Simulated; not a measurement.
B2N3: results and run times by method

B2N3 has 5 atoms, and is taken here with a charge of −1 and with spin multiplicity 5, which need not be its ground state. A run at the CCSD(T)/def2-TZVPPD level (185 basis functions) needed 8.1 min, on 4 threads of an Arm Neoverse V2, building on an earlier run.

Neighbour distances: B–N 1.32 to 1.46 Å. Single points, computed with an electronic-structure code. Settings: unrestricted; no search from other starts. Each run used 4 threads of an Arm Neoverse V2.

Method     Basis                        Energy (hartree)  Correlation energy (hartree)  Wall time  Notes
PBE-D4     def2-TZVPD (185 functions)   −213.66893        –                             4.1 s      started from an earlier run
r²SCAN-D4  def2-TZVPD (185 functions)   −213.81417        –                             9.0 s      started from an earlier run
HF         6-31G (45 functions)         −212.57420        –                             0.20 s
B3LYP-D4   def2-TZVPD (185 functions)   −213.94231        –                             5.5 s      started from an earlier run
HSE06-D4   def2-TZVPD (185 functions)   −213.65438        –                             5.5 s      started from an earlier run
PBE0-D4    def2-TZVPD (185 functions)   −213.66518        –                             5.5 s      started from an earlier run
B2PLYP     def2-TZVPD (185 functions)   −213.75165        –                             7.5 s      5 frozen orbitals; started from an earlier run
MP2        def2-TZVPD (185 functions)   −213.39093        −0.64767                      2.7 s      5 frozen orbitals; started from an earlier run
RPA@PBE    def2-TZVPD (185 functions)   −213.79184        −1.14543                      6.0 s      5 frozen orbitals; started from an earlier run
CCSD(T)    def2-TZVPPD (185 functions)  −213.46346        −0.72020                      8.1 min    5 frozen orbitals; started from an earlier run

No ratio to PBE-D4/def2-TZVPD is drawn for the higher levels, because of different settings or a start from an earlier run. The highest filled level lies above zero in at least one run, where the extra charge is then held only by the finite basis.

The CCSD(T)/def2-TZVPPD run was launched with:
    dft run in.yaml --threads 4 --pin off --events-out ev --progress --plain --max-ram 3916MiB

Times are wall-clock times, each measured once on a host shared with other jobs, which makes it rough. The program was a development build of December 2026, and later builds may differ in speed. Results belong to these settings; their convergence is not shown here.
